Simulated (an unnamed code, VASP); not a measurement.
YRhTe3: results and run times by method

The system is a crystal of composition YRhTe3. A relaxation of cell and atoms at the r²SCAN+rVV10 level (5 atoms, 8×8×8 k mesh) took 9.1 min in the unnamed code, on 2 threads of an Arm Neoverse V2.

Starting cell: 5 atoms, space group Imm2, edges of 9.900 Å, angles of 158.8°, 158.5° and 30.4°, 25.71 Å³ per atom. Relaxation of cell and atoms, run with the unnamed code. Further output: fields on a grid. Settings: plane waves to 500 eV with PAW; an 8×8×8 k mesh; no spin polarisation. r²SCAN+rVV10 took 9.1 min on 2 threads of an Arm Neoverse V2. Result: relaxed volume 26.70 Å³/atom, no gap.

The cell is the same as at the start above. Single point with forces and stress, computed with VASP 6.6.1. Settings: plane waves to 500 eV with PAW (Rh_pv, Te, Y_sv); a 6×6×6 k mesh; no spin polarisation; PBEsol. Result: no gap, pressure 0.0 GPa, largest force 0.010 eV/Å.

The r²SCAN+rVV10 run was launched with:
    dft run input.yaml --threads 2 --pin off --max-ram 2211MiB --backend cpu --events-out ev --progress --plain --runs-dir out

Times are wall-clock times, each measured once on a shared host, where other jobs can slow it. The times of the unnamed code are those of a development build of December 2026. The results hold for the settings shown, and need not be converged.
